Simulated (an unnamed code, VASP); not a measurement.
# H22SO10 at 2 levels of theory: results, times and hardware

The system is a disordered cell of composition H22SO10. A run at the r²SCAN-D3(BJ) level (33 atoms, 1×1×1 k mesh) finished in 1.9 min in VASP, with 1 MPI rank on an Intel Xeon 6975P-C (Granite Rapids).

Starting cell: 33 atoms, edges of 7.114 Å, angles of 90°, 10.91 Å³ per atom. Relaxation of the atoms, run with the unnamed code. Settings: plane waves to 420 eV with PAW; a 1×1×1 k mesh; no spin polarisation; LDA. Result: gap 4.07 eV.

Cell: 33 atoms, edges of 7.114 Å, angles of 90°, 10.91 Å³ per atom. Its atoms' positions may differ from those above. Single point with forces and stress, computed with VASP 6.6.1. Settings: plane waves to 520 eV with PAW (H, O, S); a 1×1×1 k mesh; no spin polarisation. r²SCAN-D3(BJ) took 1.9 min with 1 MPI rank on an Intel Xeon 6975P-C (Granite Rapids). Result: gap 4.57 eV, pressure 0.3 GPa, largest force 5.184 eV/Å.

The forces show that the atoms are well away from equilibrium. The time of r²SCAN-D3(BJ) includes a first step with PBE, which took 24 s.

Each step of the r²SCAN-D3(BJ) run was launched with `mpirun -np 1 vasp_gam > vasp.out`.

Times are wall-clock times, each measured once on a host shared with other jobs, which makes it rough. The unnamed code was a development build of December 2026. Gaps lie between the cell's highest filled and lowest empty level on the k mesh. The 1×1×1 mesh is coarse, and a denser one would cost more. The results hold for the settings shown, and need not be converged.
